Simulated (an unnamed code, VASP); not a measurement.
What r²SCAN cost for Sc2RhAs3

The system is a crystal of composition Sc2RhAs3. A relaxation of cell and atoms at the r²SCAN+rVV10 level (6 atoms, 6×6×6 k mesh) took 44 min in VASP, with 1 MPI rank on an Intel Xeon (Emerald Rapids).

Starting cell: 6 atoms, space group R-3m, edges of 5.058 Å, angles of 67.1°, 17.56 Å³ per atom. Relaxation of cell and atoms, run with VASP 6.6.1. Settings: plane waves to 600 eV with PAW (As, Rh_pv, Sc_sv); a 6×6×6 k mesh; no spin polarisation. r²SCAN+rVV10 took 44 min with 1 MPI rank on an Intel Xeon (Emerald Rapids). Result: relaxed volume 18.01 Å³/atom, no gap.

The time of r²SCAN+rVV10 includes a first step with PBE, which took 68 s.

Starting cell: 6 atoms, space group R-3m, edges of 5.253 Å, angles of 65.1°, 18.99 Å³ per atom. Relaxation of cell and atoms, computed with the unnamed code. Settings: plane waves to 420 eV with PAW; a 6×6×6 k mesh; no spin polarisation; PBEsol. Result: relaxed volume 17.56 Å³/atom, no gap.

Each step of the r²SCAN+rVV10 run was launched with:
    mpirun -np 1 vasp_std > vasp.out

Times are wall-clock times, each measured once on a host shared with other jobs, which makes it rough. Results belong to these settings; their convergence is not shown here.
